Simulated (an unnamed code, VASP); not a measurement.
# ZnH2O2 at 2 levels of theory: results, times and hardware

The system is a periodic cell of composition ZnH2O2. A run at the r²SCAN level (30 atoms, 6×3×2 k mesh) finished in 3.6 min in the unnamed code, on 1 thread of an Arm Neoverse V2.

Cell: 30 atoms, space group P1, edges of 3.349, 8.138 and 12.589 Å, angles of 108.8°, 97.2° and 90.1°, 10.73 Å³ per atom. Single points with forces, stress, populations and field gradients, run with the unnamed code. Settings: a 6×3×2 k mesh; no spin polarisation. Hardware for each run: 1 thread of an Arm Neoverse V2.

| Method | Basis | Gap (eV) | Pressure (GPa) | Largest force (eV/Å) | Wall time |
| --- | --- | --- | --- | --- | --- |
| PBE | PAW, 420 eV | 2.02 | −0.8 | 0.270 | 1.7 min |
| r²SCAN | PAW, 500 eV | 2.45 | −4.7 | 0.729 | 3.6 min |

No cost ratio is given, since the runs differ in settings.

The cell is the same as above. Single point with forces, stress and field gradients, run with VASP 6.6.1. Settings: plane waves to 580 eV with PAW (H, O, Zn); a 6×3×2 k mesh; no spin polarisation. r²SCAN result: gap 2.42 eV, pressure −4.4 GPa, largest force 0.584 eV/Å.

The forces show that the atoms are well away from equilibrium.

The r²SCAN (unnamed code) run was launched with `dft run input.yaml --threads 1 --pin off --max-ram 2560MiB --backend cpu --events-out ev --progress --plain --runs-dir out`.

Each time is the wall time of a single run on a host shared with other jobs, which makes it rough. The unnamed code was a development build of December 2026, and later builds may differ in speed. Gaps are read on the k mesh, which can miss the band edges. Results belong to these settings; their convergence is not shown here.
